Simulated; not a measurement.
# Timings for InSi53: PBE, HSE06 and more

The system is a supercell of composition InSi53 with a charge of −1 per cell. A run at the HSE06 level (54 atoms, 1×1×1 shifted k mesh) finished in 10 s, on one NVIDIA H100 GPU and 4 threads of an AMD EPYC 7R13 (Zen 3), building on an earlier run.

Cell: 54 atoms, edges of 11.603 Å, angles of 60°, 20.46 Å³ per atom. Single points with forces, computed with an electronic-structure code. Settings: no spin polarisation. Each run used one NVIDIA H100 GPU and 4 threads of an AMD EPYC 7R13 (Zen 3).

| Method | Basis | k mesh | Gap (eV) | Largest force (eV/Å) | Wall time | Notes |
| --- | --- | --- | --- | --- | --- | --- |
| PBE | PAW (an earlier set), 420 eV | 2×2×2 shifted | 0.65 | 0.023 | 5.0 s | started from an earlier run; also populations and analysis of states |
| r²SCAN | PAW (an earlier set), 500 eV | 2×2×2 shifted | 0.85 | 0.064 | 6.3 s |  |
| HSE06 | PAW (an earlier set), 420 eV | 1×1×1 shifted | – | 0.098 | 10 s | started from an earlier run; also populations and analysis of states |

No ratio to PBE is drawn for r²SCAN or HSE06, since the runs differ in settings. At one k point in this cell, the results of HSE06 may be off.

Times are wall-clock times, each measured once on a host shared with other jobs, which makes it rough. Other jobs may have used the GPU too. The times of the program are those of a development build of December 2026. Gaps lie between the cell's highest filled and lowest empty level on the k mesh. The results hold for the settings shown, and need not be converged.
